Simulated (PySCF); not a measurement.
# How long does PBE0 take for C6H11As?

C6H11As (SMILES C#CCC[As](C)C) has 18 atoms, and is taken here as neutral and with spin multiplicity 1. An NMR calculation at the PBE0/pcSseg-1 level (198 basis functions) finished in 59 s in PySCF, on 1 thread of an Arm Neoverse N1. Every run below took under five minutes.

Neighbour distances: C–As 1.96 to 1.98 Å, C–C 1.21 to 1.53 Å, C–H 1.07 to 1.10 Å. NMR calculations, run with PySCF 2.14.0 (with in-house routines). Settings: pcSseg-1 (198 functions); density fitting. Each one ran with 1 thread of an Arm Neoverse N1.

| Method | Mean C shielding (ppm) | Mean H shielding (ppm) | HOMO–LUMO gap (eV) | Wall time | Notes |
| --- | --- | --- | --- | --- | --- |
| PBE | 139.0 | 29.93 | 5.45 | 72 s |  |
| PBE0 | 144.1 | 29.90 | 7.42 | 59 s | continuum solvent, dichloromethane |

No ratio is drawn from the two times, since the runs differ in settings.

Each time is the wall time of a single run on a shared host, where other jobs can slow it. Results belong to these settings; their convergence is not shown here.
